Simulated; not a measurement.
# What LDA and CCSD(T) cost for GaAlH4O

GaAlH4O (SMILES [AlH2][O][GaH2]) has 7 atoms, and is taken here as neutral and with spin multiplicity 1. A run at the CCSD(T)/def2-TZVPP level (177 basis functions) took 36 s, on 2 threads of an Arm Neoverse V2. Every run below took under a minute.

Neighbour distances: Ga–O 1.77 Å, Al–O 1.67 Å, Ga–H 1.56 Å, Al–H 1.58 Å. Single points, computed with an electronic-structure code. Each one ran with 2 threads of an Arm Neoverse V2.

| Method | Basis | Energy (hartree) | Correlation energy (hartree) | HOMO–LUMO gap (eV) | Dipole (D) | Wall time | Notes |
| --- | --- | --- | --- | --- | --- | --- | --- |
| LDA | def2-TZVPP (177 functions) | −2240.34729 | – | 4.44 | – | 0.95 s |  |
| revPBE-D4 | def2-TZVPP (177 functions) | −2244.79334 | – | 4.73 | – | 1.6 s |  |
| B97M-V | def2-TZVPP (177 functions) | −2244.56681 | – | 5.09 | – | 6.5 s |  |
| r²SCAN-D4 | def2-TZVPP (177 functions) | −2244.93082 | – | 5.26 | 0.93 | 4.4 s | also forces |
| HSE06-D4 | def2-TZVPP (177 functions) | −2244.54220 | – | 5.96 | – | 2.5 s |  |
| PBE0-D4 | def2-TZVPP (177 functions) | −2244.55300 | – | 6.73 | – | 2.2 s |  |
| r²SCAN0-D4 | def2-TZVPP (177 functions) | −2244.88787 | – | 7.13 | – | 4.5 s |  |
| PBE-QIDH | def2-TZVPP (177 functions) | −2244.11869 | – | – | – | 3.9 s | 15 frozen orbitals |
| MP2 | def2-QZVPP (336 functions) | −2243.34058 | −0.82277 | – | – | 12 s | 15 frozen orbitals |
| RPA@PBE | def2-TZVPP (177 functions) | −2243.31182 | −0.90728 | – | – | 4.1 s | 15 frozen orbitals |
| CCSD(T) | def2-TZVPP (177 functions) | −2243.05445 | −0.58894 | – | – | 36 s | 15 frozen orbitals |

On like hardware and at like settings, PBE-QIDH/def2-TZVPP took about 2.5 times as long as revPBE-D4/def2-TZVPP, RPA@PBE/def2-TZVPP about 2.7 times and CCSD(T)/def2-TZVPP about 23 times. No ratio to revPBE-D4/def2-TZVPP is drawn for r²SCAN-D4/def2-TZVPP or MP2/def2-QZVPP, since the runs differ in settings.

The CCSD(T)/def2-TZVPP run was launched with `dft run in.yaml --threads 2 --pin off --events-out ev --progress --plain --max-ram 4352MiB`.

Times are wall-clock times, each measured once on a shared host, where other jobs can slow it. The times of the program are those of a development build of December 2026. Unless noted, its times include a search for a lower state from other starts. The results hold for the settings shown, and need not be converged.
